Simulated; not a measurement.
# GeSiF6 at 2 levels of theory: results, times and hardware

GeSiF6 (SMILES F[Si](F)(F)[Ge]([F])([F])[F]) has 8 atoms, and is taken here as neutral and with spin multiplicity 3, which need not be its ground state. A run at the PBE0/def2-SVPD level (200 basis functions) took 1.7 min, on 2 threads of an Intel Xeon Platinum 8375C (Ice Lake). Every run below took under five minutes.

Neighbour distances: Ge–Si 2.36 Å, Ge–F 1.72 Å, Si–F 1.59 Å. Single point, run with an electronic-structure code. Settings: def2-SVPD (200 functions); unrestricted. PBE0 took 1.7 min on 2 threads of an Intel Xeon Platinum 8375C (Ice Lake). Result: energy −2963.87806 hartree.

Another geometry was used too. Neighbour distances: Ge–Si 2.32 Å, Ge–F 1.72 Å, Si–F 1.57 Å. Single point, run with an electronic-structure code. Settings: def2-SVP (134 functions); unrestricted; no search from other starts. r²SCAN-D4 took 8.4 s on 2 threads of an Intel Xeon Platinum 8375C (Ice Lake). Result: energy −2964.50373 hartree.

The PBE0/def2-SVPD run was launched with `dft run input.yaml --threads 2 --pin off --max-ram 6090MiB --events-out events.jsonl --progress --plain --runs-dir runs`.

Each time is the wall time of a single run on a shared host, where other jobs can slow it. The times of the program are those of a development build of December 2026. Unless noted, its times include a search for a lower state from other starts. Results belong to these settings; their convergence is not shown here.
